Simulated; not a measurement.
# The cost of calculations on Sr7ScHf7O24

The system is a supercell of composition Sr7ScHf7O24 with a charge of +1 per cell. A run at the r²SCAN level (39 atoms, 1×1×1 shifted k mesh) finished in 5.5 s, on one NVIDIA GB200 GPU and 8 threads of an Arm Neoverse V2. Every run below took under five minutes.

Cell: 39 atoms, edges of 8.211 Å, angles of 90°, 14.20 Å³ per atom. Single point with forces, populations and analysis of states, computed with an electronic-structure code. Settings: plane waves to 500 eV with PAW; a 1×1×1 shifted k mesh; spin-polarised; symmetry off. r²SCAN took 5.5 s on one NVIDIA GB200 GPU and 8 threads of an Arm Neoverse V2. Result: gap 0.07 eV, largest force 0.353 eV/Å, net moment 0.05 μB.

Starting cell: 39 atoms, edges of 8.211 Å, angles of 90°, 14.20 Å³ per atom. Its atoms' positions may differ from those above. Relaxation of the atoms, computed with an electronic-structure code. Further output: populations. Settings: plane waves to 420 eV with PAW; a 1×1×1 shifted k mesh; no spin polarisation; symmetry off. PBEsol took 2.0 min on 7 threads of an Arm Neoverse V2. Result: gap 0.02 eV.

The r²SCAN run was launched with `dft run in.yaml --threads 8 --pin off --max-ram 118750MiB --runs-dir r --events-out ev --progress --plain --backend cuda --devices 0, --max-vram 170GiB`.

Times are wall-clock times, each measured once on a shared host, where other jobs can slow it. Other jobs may have used the GPU too. The program was a development build of December 2026, and later builds may differ in speed. With spin, its times can include a search for a lower state. Gaps lie between the cell's highest filled and lowest empty level on the k mesh. The 1×1×1 mesh is coarse, and a denser one would cost more. Some runs may not have reached the lowest state. Results belong to these settings; their convergence is not shown here.
